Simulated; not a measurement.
# Si2NH5F3 at 4 levels of theory: results, times and hardware

Si2NH5F3 (SMILES F[Si](F)(F)[NH2+][SiH3]) has 11 atoms, and is taken here with a charge of +1 and with spin multiplicity 1. A run at the CCSD(T)/def2-SVP level (117 basis functions) finished in 19 s, on 2 threads of an Arm Neoverse V1.

Neighbour distances: Si–F 1.58 Å, Si–N 1.83 to 1.93 Å, Si–H 1.47 to 1.48 Å, N–H 1.03 Å. Single points, computed with an electronic-structure code. Each one ran with 2 threads of an Arm Neoverse V1.
- PBE0 (def2-SVPD, 177 functions; also forces): 7.2 s; energy −935.20157 hartree, HOMO–LUMO gap 9.52 eV
- MP2 (def2-TZVPP, 278 functions; 14 frozen orbitals): 8.7 s; energy −934.93524 hartree, correlation energy −1.19199 hartree
- CCSD(T) (def2-SVP, 117 functions; 14 frozen orbitals): 19 s; energy −934.03223 hartree, correlation energy −0.97236 hartree

No ratio to PBE0/def2-SVPD is drawn for MP2/def2-TZVPP or CCSD(T)/def2-SVP, since the runs differ in settings.

Another geometry was used too. Neighbour distances: Si–F 1.56 Å, Si–N 1.80 to 1.97 Å, Si–H 1.46 Å, N–H 1.02 Å. Single point, computed with an electronic-structure code. Settings: def2-SVP (117 functions); no search from other starts. r²SCAN-D4 took 2.4 s on 2 threads of an Arm Neoverse V1. Result: energy −935.55770 hartree.

The CCSD(T)/def2-SVP run was launched with `dft run input.yaml --threads 2 --pin off --max-ram 4350MiB --events-out events.jsonl --progress --plain --runs-dir runs`.

Times are wall-clock times, each measured once on a host shared with other jobs, which makes it rough. The times of the program are those of a development build of December 2026. Unless noted, its times include a search for a lower state from other starts. The results hold for the settings shown, and need not be converged.
